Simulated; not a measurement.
# C2H7Sn: results and run times by method

C2H7Sn (SMILES [CH3][SnH-][CH3]) has 10 atoms, and is taken here with a charge of −1 and with spin multiplicity 1. A run at the CCSD(T)/def2-SVPD level (128 basis functions) took 21 s, on 2 threads of an Arm Neoverse V1. Every run below took under a minute.

Neighbour distances: Sn–C 2.26 Å, Sn–H 1.81 Å, C–H 1.10 Å. Single points, run with an electronic-structure code. Settings: core potential. Each one ran with 2 threads of an Arm Neoverse V1.

| Method | Basis | Energy (hartree) | Correlation energy (hartree) | HOMO–LUMO gap (eV) | Wall time | Notes |
| --- | --- | --- | --- | --- | --- | --- |
| PBE0 | def2-TZVPD (193 functions) | −294.66819 | – | 4.08 | 5.1 s | also forces |
| MP2 | def2-TZVPPD (249 functions) | −293.89729 | −0.72130 | – | 6.0 s | 6 frozen orbitals |
| CCSD(T) | def2-SVPD (128 functions) | −293.59943 | −0.51992 | – | 21 s | 6 frozen orbitals |

No ratio to PBE0/def2-TZVPD is drawn for MP2/def2-TZVPPD or CCSD(T)/def2-SVPD, since the runs differ in settings.

Another geometry was used too. Neighbour distances: Sn–C 2.29 Å, Sn–H 1.83 Å, C–H 1.09 Å. Single point, computed with an electronic-structure code. Settings: def2-SVPD (128 functions); no search from other starts; core potential. r²SCAN-D4 took 2.2 s on 2 threads of an Arm Neoverse V1. Result: energy −294.69714 hartree.

The CCSD(T)/def2-SVPD run was launched with `dft run input.yaml --threads 2 --pin off --max-ram 4350MiB --events-out events.jsonl --progress --plain --runs-dir runs`.

Each time is the wall time of a single run on a host shared with other jobs, which makes it rough. The times of the program are those of a development build of December 2026. Unless noted, its times include a search for a lower state from other starts. Results belong to these settings; their convergence is not shown here.
